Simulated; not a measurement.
# How long does CCSD(T) take for C2H2Se?

C2H2Se has 5 atoms, and is taken here with a charge of +1 and with spin multiplicity 2. A run at the CCSD(T)/def2-TZVPP level (138 basis functions) finished in 62 s, on 2 threads of an AMD EPYC 7B13 (Zen 3). Every run below took under five minutes.

Neighbour distances: C–Se 1.82 Å, C–C 1.20 Å, Se–H 1.47 Å, C–H 1.06 Å. Single points, computed with an electronic-structure code. Settings: unrestricted. Hardware for each run: 2 threads of an AMD EPYC 7B13 (Zen 3).

| Method | Basis | Energy (hartree) | Correlation energy (hartree) | Wall time | Notes |
| --- | --- | --- | --- | --- | --- |
| PBE-D4 | def2-TZVPP (138 functions) | −2478.12435 | – | 2.8 s |  |
| r²SCAN-D4 | def2-TZVPP (138 functions) | −2478.52147 | – | 6.0 s |  |
| B3LYP-D4 | def2-TZVPP (138 functions) | −2478.62305 | – | 3.7 s |  |
| PBE0-D4 | def2-TZVPP (138 functions) | −2478.19856 | – | 3.1 s |  |
| ωB97M-V | def2-TZVPP (138 functions) | −2478.40997 | – | 9.5 s |  |
| B2PLYP | def2-TZVPP (138 functions) | −2478.13348 | – | 8.0 s | 11 frozen orbitals |
| MP2 | def2-QZVPP (263 functions) | −2477.28455 | −0.84311 | 28 s | 11 frozen orbitals |
| CCSD(T) | def2-TZVPP (138 functions) | −2476.97120 | −0.58032 | 62 s | 11 frozen orbitals |

No ratio to PBE-D4/def2-TZVPP is drawn for the higher levels, because of different settings or searches for a lower state. ⟨S²⟩ of the unrestricted determinant reaches 0.92, against 0.75 for a pure spin state.

The CCSD(T)/def2-TZVPP run was launched with `dft run in.yaml --threads 2 --pin off --events-out ev --progress --plain --max-ram 4352MiB`.

Times are wall-clock times, each measured once on a host shared with other jobs, which makes it rough. The program was a development build of December 2026, and later builds may differ in speed. Unless noted, its times include a search for a lower state from other starts. The results hold for the settings shown, and need not be converged.
